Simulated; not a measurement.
BaCdTe2 at 2 levels of theory: results, times and hardware

The system is a crystal of composition BaCdTe2. A run at the HSE06 level (4 atoms, 4×4×4 k mesh) needed 70 s, on 4 threads of an Intel Xeon Platinum 8488C (Sapphire Rapids).

Cell: 4 atoms, space group R-3m, edges of 7.999 Å, angles of 33.9°, 35.49 Å³ per atom. Single points with forces and stress, computed with an electronic-structure code. Settings: plane waves to 420 eV with PAW; a 4×4×4 k mesh; no spin polarisation. Each run used 4 threads of an Intel Xeon Platinum 8488C (Sapphire Rapids).

Method  Gap (eV)  Pressure (GPa)  Largest force (eV/Å)  Wall time  Notes
PBE     0.97      0.4             0.014                 2.2 s      also fields on a grid
HSE06   1.76      −0.3            0.018                 70 s

No ratio is drawn from the two times, since the runs differ in settings. From PBE to HSE06 the gap goes from 0.97 to 1.76 eV.

The HSE06 run was launched with:
    dft run input.yaml --threads 4 --pin off --max-ram 3686MiB --backend cpu --events-out ev --progress --plain --runs-dir out

Each time is the wall time of a single run on a shared host, where other jobs can slow it. The times of the program are those of a development build of December 2026. Gaps are read on the k mesh, which can miss the band edges. The results hold for the settings shown, and need not be converged.
